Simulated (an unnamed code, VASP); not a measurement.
# Au2SnO3 at 2 levels of theory: results, times and hardware

The system is a crystal of composition Au2SnO3. A relaxation of cell and atoms at the r²SCAN+rVV10 level (6 atoms, 10×10×10 k mesh) needed 3.9 min in the unnamed code, on 2 threads of an Intel Xeon Platinum 8375C (Ice Lake).

Starting cell: 6 atoms, space group Immm, edges of 7.228 Å, angles of 155°, 149.3° and 40°, 13.55 Å³ per atom. Relaxation of cell and atoms, run with the unnamed code. Further output: fields on a grid. Settings: plane waves to 500 eV with PAW; a 10×10×10 k mesh; no spin polarisation. r²SCAN+rVV10 took 3.9 min on 2 threads of an Intel Xeon Platinum 8375C (Ice Lake). Result: relaxed volume 13.52 Å³/atom, no gap.

The cell is the same as at the start above. Single point with forces, stress and fields on a grid, computed with VASP 6.6.1. Settings: plane waves to 600 eV with PAW (Au, O, Sn_d); an 8×8×8 k mesh; no spin polarisation; PBEsol, with 1 MPI rank on an Intel Xeon Platinum 8559C (Emerald Rapids). Result: no gap, pressure 0.1 GPa, largest force 0.063 eV/Å.

A busy host probably lengthened the run of PBEsol.

The r²SCAN+rVV10 run was launched with `dft run input.yaml --threads 2 --pin off --max-ram 2211MiB --backend cpu --events-out ev --progress --plain --runs-dir out`.

Each time is the wall time of a single run on a shared host, where other jobs can slow it. The unnamed code was a development build of December 2026, and later builds may differ in speed. Results belong to these settings; their convergence is not shown here.
